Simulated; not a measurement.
# KZnP3O9: results and run times by method

The system is a periodic cell of composition KZnP3O9. A run at the r²SCAN level (28 atoms, 4×4×3 k mesh) took 71 s, on 1 thread of an Intel Xeon Platinum 8375C (Ice Lake).

Cell: 28 atoms, space group P-6c2, edges of 6.691, 6.691 and 10.010 Å, angles of 90°, 90° and 120°, 13.86 Å³ per atom. Single points with forces, stress, populations and field gradients, run with an electronic-structure code. Settings: a 4×4×3 k mesh; no spin polarisation. Each run used 1 thread of an Intel Xeon Platinum 8375C (Ice Lake).
- PBE (plane waves to 420 eV with PAW): 37 s; gap 4.52 eV, pressure 0.8 GPa, largest force 0.254 eV/Å
- r²SCAN (plane waves to 500 eV with PAW): 71 s; gap 5.18 eV, pressure −4.4 GPa, largest force 0.398 eV/Å

No ratio is drawn from the two times, since the runs differ in settings.

The r²SCAN run was launched with `dft run input.yaml --threads 1 --pin off --max-ram 2560MiB --backend cpu --events-out ev --progress --plain --runs-dir out`.

Each time is the wall time of a single run on a host shared with other jobs, which makes it rough. The program was a development build of December 2026, and later builds may differ in speed. Gaps are read on the k mesh, which can miss the band edges. The results hold for the settings shown, and need not be converged.
